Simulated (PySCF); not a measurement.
# The cost of calculations on C4H7FO

C4H7FO (SMILES FCOC1CC1) has 13 atoms, and is taken here as neutral and with spin multiplicity 1. A TDDFT calculation at the PBE0/def2-SVPD level (182 basis functions) took 9.7 s in PySCF, on 1 thread of an AMD EPYC 9R45 (Zen 5).

Neighbour distances: C–F 1.38 Å, C–O 1.37 to 1.41 Å, C–C 1.49 to 1.50 Å, C–H 1.08 to 1.10 Å. TDDFT calculations with polarisability, run with PySCF 2.14.0 (with in-house routines). Settings: density fitting. Each run used 1 thread of an AMD EPYC 9R45 (Zen 5).
- KT2 (pcSseg-1, 137 functions; 6 singlets; continuum solvent, dichloromethane): 5.3 s; lowest singlet excitation 7.60 eV, HOMO–LUMO gap 7.55 eV
- PBE0 (def2-SVPD, 182 functions; 6 singlets and 2 triplets): 9.7 s; lowest singlet excitation 7.71 eV, HOMO–LUMO gap 8.89 eV

No cost ratio is given, since the runs differ in settings.

Each time is the wall time of a single run on a shared host, where other jobs can slow it. Results belong to these settings; their convergence is not shown here.
